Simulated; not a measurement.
# How long does B2PLYP take for CH7BBrN?

CH7BBrN (SMILES BN.CBr) has 11 atoms, and is taken here as neutral and with spin multiplicity 1. A run at the B2PLYP/aug-pcseg-1 level (168 basis functions) needed 30 s, on 1 thread of an Intel Xeon at 2.5 GHz (Skylake/Cascade Lake).

Neighbour distances include: C–Br 1.93 Å, B–N 1.38 Å, N–H 1.01 Å, C–H 1.09 Å. No bond of normal length joins CH3Br and BNH4, which come within 2.46 Å. Single points, computed with an electronic-structure code. Each one ran with 1 thread of an Intel Xeon at 2.5 GHz (Skylake/Cascade Lake).
- PBE-D3(BJ)-ATM (pcseg-1, 104 functions): 5.1 s; energy −2695.22764 hartree
- revPBE-D4 (aug-pcseg-1, 168 functions): 12 s; energy −2695.55293 hartree
- B3LYP-D3(BJ) (aug-pcseg-1, 168 functions): 17 s; energy −2695.84636 hartree
- ωB97X-V (aug-pcseg-1, 168 functions): 41 s; energy −2695.51522 hartree
- B2PLYP (aug-pcseg-1, 168 functions; 12 frozen orbitals): 30 s; energy −2695.20698 hartree

At the same numerical settings on the same kind of machine, B3LYP-D3(BJ)/aug-pcseg-1 took about 1.4 times as long as revPBE-D4/aug-pcseg-1, and B2PLYP/aug-pcseg-1 about 2.5 times.

The B2PLYP/aug-pcseg-1 run was launched with `dft run job.yaml --threads 1 --pin off --max-ram 2610MiB --events-out events.jsonl --progress --plain --runs-dir runs`.

Each time is the wall time of a single run on a shared host, where other jobs can slow it. The program was a development build of December 2026, and later builds may differ in speed. Unless noted, its times include a search for a lower state from other starts. Results belong to these settings; their convergence is not shown here.
